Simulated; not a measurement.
# Timings for Li2AgSn: PBE and r²SCAN

The system is a crystal of composition Li2AgSn. A relaxation of cell and atoms at the r²SCAN level (4 atoms, 12×12×12 k mesh) needed 84 s, on 1 thread of an Arm Neoverse V1. Every run below took under five minutes.

Starting cell: 4 atoms, space group F-43m, edges of 4.622 Å, angles of 60°, 17.46 Å³ per atom. Relaxations of cell and atoms, run with an electronic-structure code. Settings: a 12×12×12 k mesh; no spin polarisation. Each one ran with 1 thread of an Arm Neoverse V1.

| Method | Basis | Relaxed volume (Å³/atom) | Gap (eV) | Wall time |
| --- | --- | --- | --- | --- |
| PBE | PAW, 420 eV | 17.91 | none | 54 s |
| r²SCAN | PAW, 500 eV | 17.52 | none | 84 s |

No ratio is drawn from the two times, since the runs differ in settings.

The r²SCAN run was launched with `dft run input.yaml --threads 1 --pin off --max-ram 2560MiB --backend cpu --events-out ev --progress --plain --runs-dir out`.

Times are wall-clock times, each measured once on a shared host, where other jobs can slow it. The program was a development build of December 2026, and later builds may differ in speed. Results belong to these settings; their convergence is not shown here.
